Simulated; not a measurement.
# C3H11MoN3O: results and run times by method

C3H11MoN3O (SMILES C[N]=[Mo]([NH2])(=[N]C)[O]C) has 19 atoms, and is taken here as neutral and with spin multiplicity 1. A run at the CCSD(T)/def2-TZVPP level (427 basis functions) finished in 1.8 min, on one NVIDIA H100 GPU and 4 threads of an AMD EPYC 7R13 (Zen 3). Every run below took under five minutes.

Neighbour distances include: Mo–O 1.90 Å, Mo–N 1.73 to 1.95 Å, C–O 1.40 Å, C–N 1.42 Å. Single points, run with an electronic-structure code. Settings: core potential. Each run used one NVIDIA H100 GPU and 4 threads of an AMD EPYC 7R13 (Zen 3).

| Method | Basis | Energy (hartree) | Correlation energy (hartree) | HOMO–LUMO gap (eV) | Dipole (D) | Wall time | Notes |
| --- | --- | --- | --- | --- | --- | --- | --- |
| LDA | def2-TZVPP (427 functions) | −425.77442 | – | 3.99 | – | 8.5 s |  |
| revPBE-D4 | def2-TZVPP (427 functions) | −428.88836 | – | 4.00 | – | 8.0 s |  |
| B97M-V | def2-TZVPP (427 functions) | −428.83132 | – | 4.42 | – | 18 s |  |
| r²SCAN-D4 | def2-TZVPP (427 functions) | −428.72459 | – | 4.33 | 1.79 | 12 s | also forces |
| HSE06-D4 | def2-TZVPP (427 functions) | −428.42794 | – | 5.25 | – | 12 s |  |
| LC-ωPBE | def2-TZVPP (427 functions) | −428.63481 | – | 10.74 | – | 9.5 s |  |
| PBE0-D4 | def2-TZVPP (427 functions) | −428.44790 | – | 6.02 | – | 13 s |  |
| B2PLYP | def2-TZVPP (427 functions) | −428.50959 | – | – | – | 17 s | 7 frozen orbitals |
| MP2 | def2-QZVPP (810 functions) | −428.09184 | −2.17243 | – | – | 16 s | 7 frozen orbitals |
| RPA@PBE | def2-TZVPP (427 functions) | −428.81714 | −3.03106 | – | – | 13 s | 7 frozen orbitals |
| CCSD(T) | def2-TZVPP (427 functions) | −427.99315 | −2.09602 | – | – | 1.8 min | 7 frozen orbitals |

No ratio to LDA/def2-TZVPP is drawn for the higher levels, because of different settings or a GPU on a shared host. A busy host probably lengthened the run of RPA@PBE/def2-TZVPP.

The CCSD(T)/def2-TZVPP run was launched with `dft run in.yaml --threads 4 --pin off --events-out ev --progress --plain --max-ram 66560MiB --backend cuda --devices 0, --max-vram 37GiB`.

Each time is the wall time of a single run on a shared host, where other jobs can slow it. Other jobs may have used the GPU too. The program was a development build of December 2026, and later builds may differ in speed. Unless noted, its times include a search for a lower state from other starts. The results hold for the settings shown, and need not be converged.
